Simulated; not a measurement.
# How long does PBE0 take for C2H6MgO2?

C2H6MgO2 has 11 atoms, and is taken here with a charge of −1 and with spin multiplicity 2. A run at the PBE0-D4/def2-TZVPD level (243 basis functions) took 8.5 s, on 4 threads of an Arm Neoverse V1, building on an earlier run. Every run below took under a minute.

Neighbour distances: Mg–O 1.77 Å, C–O 1.38 Å, C–H 1.11 Å. Single points, computed with an electronic-structure code. Settings: def2-TZVPD (243 functions); unrestricted; no search from other starts; started from an earlier run. Each run used 4 threads of an Arm Neoverse V1.
- PBE-D4: 5.5 s; energy −430.11093 hartree
- r²SCAN-D4: 10 s; energy −430.35008 hartree
- PBE0-D4: 8.5 s; energy −430.13488 hartree

No ratio to PBE-D4 is drawn for r²SCAN-D4 or PBE0-D4, because of a start from an earlier run. The highest filled level lies above zero in at least one run, where the extra charge is then held only by the finite basis.

The PBE0-D4 run was launched with `dft run in.yaml --threads 4 --pin off --events-out ev --progress --plain --max-ram 3916MiB`.

Times are wall-clock times, each measured once on a host shared with other jobs, which makes it rough. The program was a development build of December 2026, and later builds may differ in speed. The results hold for the settings shown, and need not be converged.
